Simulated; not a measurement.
# How long does r²SCAN take for Al2SiNH7?

Al2SiNH7 has 11 atoms, and is taken here as neutral and with spin multiplicity 1. A run at the r²SCAN-D4/def2-SVP level (103 basis functions) finished in 1.1 s, on 2 threads of an Intel Xeon 6975P-C (Granite Rapids).

Neighbour distances include: Al–Si 2.62 Å, Al–Al 2.67 Å, Si–N 1.76 Å, Al–N 1.92 to 1.98 Å. Single points, computed with an electronic-structure code. Hardware for each run: 2 threads of an Intel Xeon 6975P-C (Granite Rapids).
- r²SCAN-D4 (def2-SVP, 103 functions; no search from other starts): 1.1 s; energy −832.90771 hartree, HOMO–LUMO gap 2.78 eV
- HF (STO-3G, 39 functions): 0.14 s; energy −821.45179 hartree

No cost ratio is given, since the runs differ in settings.

The r²SCAN-D4/def2-SVP run was launched with `dft run input.yaml --threads 2 --pin off --max-ram 4350MiB --events-out events.jsonl --progress --plain --runs-dir runs`.

Times are wall-clock times, each measured once on a host shared with other jobs, which makes it rough. The times of the program are those of a development build of December 2026. Unless noted, its times include a search for a lower state from other starts. The results hold for the settings shown, and need not be converged.
